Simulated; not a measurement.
The cost of calculations on H3S

H3S has 4 atoms, and is taken here with a charge of −1 and with spin multiplicity 3, which need not be its ground state. A run at the CCSDT(Q)/aug-cc-pVDZ level (54 basis functions) took 7.0 s, on one NVIDIA H100 GPU and 2 threads of an AMD EPYC 7R13 (Zen 3). Every run below took under a minute.

Neighbour distances: S–H 1.33 to 1.53 Å. No bond of normal length joins H2S and H, which come within 1.90 Å. Single points, run with an electronic-structure code. Settings: aug-cc-pVDZ (54 functions); unrestricted.

Method    Energy (hartree)  Correlation energy (hartree)  Wall time  Hardware                                            Notes
PBE       −399.68590        –                             3.8 s      1 thread, AMD EPYC 7R13 (Zen 3)
r²SCAN    −399.83126        –                             6.5 s      1 thread, AMD EPYC 7R13 (Zen 3)
HF        −399.12861        –                             0.91 s     1 thread, AMD EPYC 7R13 (Zen 3)
B3LYP     −399.88228        –                             3.0 s      1 thread, AMD EPYC 7R13 (Zen 3)
PBE0      −399.71647        –                             2.2 s      1 thread, AMD EPYC 7R13 (Zen 3)
ωB97M-V   −399.80511        –                             9.5 s      1 thread, AMD EPYC 7R13 (Zen 3)
PBE-QIDH  −399.61132        –                             3.1 s      1 thread, AMD EPYC 7R13 (Zen 3)                     5 frozen orbitals
RPA@PBE   −399.44111        −0.33005                      11 s       1 thread, AMD EPYC 7R13 (Zen 3)                     5 frozen orbitals
CCSD(T)   −399.33320        −0.20459                      10 s       1 thread, AMD EPYC 7R13 (Zen 3)                     5 frozen orbitals
CCSDT(Q)  −399.33461        −0.20600                      7.0 s      1 × NVIDIA H100 + 2 threads, AMD EPYC 7R13 (Zen 3)  5 frozen orbitals

No ratio to PBE is drawn for the higher levels, because of different hardware or searches for a lower state. The highest filled level lies above zero in at least one run, where the extra charge is then held only by the finite basis. CCSDT(Q) lies 1.41 millihartree below CCSD(T).

The CCSDT(Q) run was launched with:
    dft run in.yaml --threads 2 --pin off --events-out ev --progress --plain --max-ram 23808MiB --backend cuda --devices 0, --max-vram 18GiB

Each time is the wall time of a single run on a shared host, where other jobs can slow it. Other jobs may have used the GPU too. The times of the program are those of a development build of December 2026. Unless noted, its times include a search for a lower state from other starts. The results hold for the settings shown, and need not be converged.
